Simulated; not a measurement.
SiNH6Cl2F at 12 levels of theory: results, times and hardware

SiNH6Cl2F has 11 atoms, and is taken here as neutral and with spin multiplicity 1. A run at the CCSD(T)/def2-TZVPP level (272 basis functions) finished in 2.2 min, on 8 threads of an Arm Neoverse V1.

Neighbour distances include: Si–Cl 2.06 Å, Si–N 1.75 Å, Cl–H 1.30 Å, Si–H 1.47 Å. No bond of normal length joins SiNH4Cl, HCl and HF, which come within 1.60 Å. The geometry need not be a minimum. Single points, run with an electronic-structure code. Each one ran with 8 threads of an Arm Neoverse V1.

Method     Basis                       Energy (hartree)  Correlation energy (hartree)  HOMO–LUMO gap (eV)  Wall time  Notes
BLYP-D4    def2-TZVPP (272 functions)  −1368.28442       –                             –                   1.4 s
PBE-D4     def2-TZVPP (272 functions)  −1367.62430       –                             –                   1.3 s
B97M-V     def2-TZVPP (272 functions)  −1367.94975       –                             –                   4.4 s
r²SCAN-D4  def2-TZVPP (272 functions)  −1368.15385       –                             –                   2.5 s
HF         STO-3G (43 functions)       −1350.05612       –                             –                   0.10 s
B3LYP-D4   def2-TZVPP (272 functions)  −1368.38501       –                             –                   1.8 s
PBE0-D4    def2-TZVPP (272 functions)  −1367.73213       –                             8.49                2.1 s
ωB97M-V    def2-TZVPP (272 functions)  −1368.18561       –                             –                   5.5 s
B2PLYP     def2-TZVPP (272 functions)  −1367.83358       –                             –                   3.3 s      17 frozen orbitals
MP2        def2-QZVPP (504 functions)  −1366.67505       −1.11202                      –                   13 s       17 frozen orbitals
RPA@PBE    def2-TZVPP (272 functions)  −1367.11893       −1.66181                      –                   3.2 s      17 frozen orbitals
CCSD(T)    def2-TZVPP (272 functions)  −1366.63701       −1.11610                      –                   2.2 min    17 frozen orbitals

At the same numerical settings on the same kind of machine, B2PLYP/def2-TZVPP took about 2.5 times as long as PBE-D4/def2-TZVPP, RPA@PBE/def2-TZVPP about 2.5 times and CCSD(T)/def2-TZVPP about 100 times. No ratio to PBE-D4/def2-TZVPP is drawn for MP2/def2-QZVPP, since the runs differ in settings.

The CCSD(T)/def2-TZVPP run was launched with:
    dft run in.yaml --threads 8 --pin off --events-out ev --progress --plain --max-ram 19148MiB

Each time is the wall time of a single run on a host shared with other jobs, which makes it rough. The program was a development build of December 2026, and later builds may differ in speed. Unless noted, its times include a search for a lower state from other starts. The results hold for the settings shown, and need not be converged.
